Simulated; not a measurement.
# Timings for C2H2FNS: LDA, CCSD(T) and more

C2H2FNS (SMILES FC1=NCS1) has 7 atoms, and is taken here as neutral and with spin multiplicity 1. A run at the CCSD(T)/def2-TZVPP level (194 basis functions) took 86 s, on 2 threads of an Arm Neoverse V1. Every run below took under five minutes.

Neighbour distances: C–S 1.74 to 1.85 Å, C–F 1.30 Å, C–N 1.27 to 1.46 Å, C–H 1.09 Å. Single points, run with an electronic-structure code. Each run used 2 threads of an Arm Neoverse V1.

| Method | Basis | Energy (hartree) | Correlation energy (hartree) | HOMO–LUMO gap (eV) | Dipole (D) | Wall time | Notes |
| --- | --- | --- | --- | --- | --- | --- | --- |
| LDA | def2-TZVPP (194 functions) | −627.13191 | – | 4.39 | – | 1.3 s |  |
| BLYP-D4 | def2-TZVPP (194 functions) | −630.22935 | – | 4.38 | – | 2.1 s |  |
| B97M-V | def2-TZVPP (194 functions) | −630.12232 | – | 5.00 | – | 10 s |  |
| r²SCAN-D4 | def2-TZVPP (194 functions) | −630.12620 | – | 4.88 | 2.05 | 5.5 s | also forces |
| HSE06-D4 | def2-TZVPP (194 functions) | −629.86756 | – | 5.90 | – | 3.3 s |  |
| PBE0-D4 | def2-TZVPP (194 functions) | −629.88575 | – | 6.69 | – | 3.1 s |  |
| ωB97X-V | def2-TZVPP (194 functions) | −630.13120 | – | 11.31 | – | 8.5 s |  |
| B2PLYP | def2-TZVPP (194 functions) | −629.97732 | – | – | – | 6.0 s | 9 frozen orbitals |
| MP2 | def2-QZVPP (358 functions) | −629.39943 | −1.00602 | – | – | 20 s | 9 frozen orbitals |
| RPA@PBE | def2-TZVPP (194 functions) | −629.76265 | −1.45214 | – | – | 6.5 s | 9 frozen orbitals |
| CCSD(T) | def2-TZVPP (194 functions) | −629.36872 | −0.99661 | – | – | 86 s | 9 frozen orbitals |

With matching settings and hardware, B2PLYP/def2-TZVPP took about 4.6 times as long as LDA/def2-TZVPP, RPA@PBE/def2-TZVPP about 5.0 times and CCSD(T)/def2-TZVPP about 66 times. No ratio to LDA/def2-TZVPP is drawn for r²SCAN-D4/def2-TZVPP or MP2/def2-QZVPP, since the runs differ in settings.

The CCSD(T)/def2-TZVPP run was launched with `dft run in.yaml --threads 2 --pin off --events-out ev --progress --plain --max-ram 4352MiB`.

Times are wall-clock times, each measured once on a host shared with other jobs, which makes it rough. The times of the program are those of a development build of December 2026. Unless noted, its times include a search for a lower state from other starts. The results hold for the settings shown, and need not be converged.
